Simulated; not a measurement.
# CCl at 10 levels of theory: results, times and hardware

CCl has 2 atoms, and is taken here as neutral and with spin multiplicity 6, which need not be its ground state. A run at the CCSDT(Q)/cc-pVTZ level (64 basis functions) finished in 14 s, on one NVIDIA H100 GPU and 2 threads of an AMD EPYC 7R13 (Zen 3).

Neighbour distances: C–Cl 1.64 Å. Single points, computed with an electronic-structure code. Settings: unrestricted.

| Method | Basis | Energy (hartree) | Correlation energy (hartree) | Wall time | Hardware | Notes |
| --- | --- | --- | --- | --- | --- | --- |
| PBE | cc-pVTZ (64 functions) | −497.50871 | – | 1.0 s | 1 thread, AMD EPYC 7R13 (Zen 3) |  |
| r²SCAN | cc-pVTZ (64 functions) | −497.70868 | – | 1.9 s | 1 thread, AMD EPYC 7R13 (Zen 3) |  |
| HF | cc-pVTZ (64 functions) | −496.90669 | – | 0.34 s | 1 thread, AMD EPYC 7R13 (Zen 3) |  |
| B3LYP | cc-pVTZ (64 functions) | −497.75310 | – | 0.67 s | 1 thread, AMD EPYC 7R13 (Zen 3) |  |
| PBE0 | cc-pVTZ (64 functions) | −497.55325 | – | 0.70 s | 1 thread, AMD EPYC 7R13 (Zen 3) |  |
| ωB97M-V | cc-pVTZ (64 functions) | −497.69614 | – | 2.1 s | 1 thread, AMD EPYC 7R13 (Zen 3) |  |
| B2PLYP | cc-pVTZ (64 functions) | −497.57497 | – | 0.98 s | 1 thread, AMD EPYC 7R13 (Zen 3) | 6 frozen orbitals |
| RPA@PBE | cc-pVTZ (64 functions) | −497.31901 | −0.43401 | 1.2 s | 1 thread, AMD EPYC 7R13 (Zen 3) | 6 frozen orbitals |
| CCSD(T) | cc-pVTZ (64 functions) | −497.17265 | −0.26595 | 2.1 s | 1 thread, AMD EPYC 7R13 (Zen 3) | 6 frozen orbitals |
| CCSD(T) | def2-QZVPP (127 functions) | −497.21882 | −0.29184 | 6.0 s | 4 threads, Arm Neoverse V2 | 6 frozen orbitals |
| CCSDT(Q) | cc-pVTZ (64 functions) | −497.17414 | −0.26744 | 14 s | 1 × NVIDIA H100 + 2 threads, AMD EPYC 7R13 (Zen 3) | 6 frozen orbitals |

No ratio to PBE/cc-pVTZ is drawn for the higher levels, because of different hardware or settings or searches for a lower state. CCSDT(Q)/cc-pVTZ lies 1.49 millihartree below CCSD(T)/cc-pVTZ.

The CCSDT(Q)/cc-pVTZ run was launched with `dft run in.yaml --threads 2 --pin off --events-out ev --progress --plain --max-ram 16896MiB --backend cuda --devices 0, --max-vram 18GiB`.

Each time is the wall time of a single run on a shared host, where other jobs can slow it. Other jobs may have used the GPU too. The times of the program are those of a development build of December 2026. Unless noted, its times include a search for a lower state from other starts. Results belong to these settings; their convergence is not shown here.
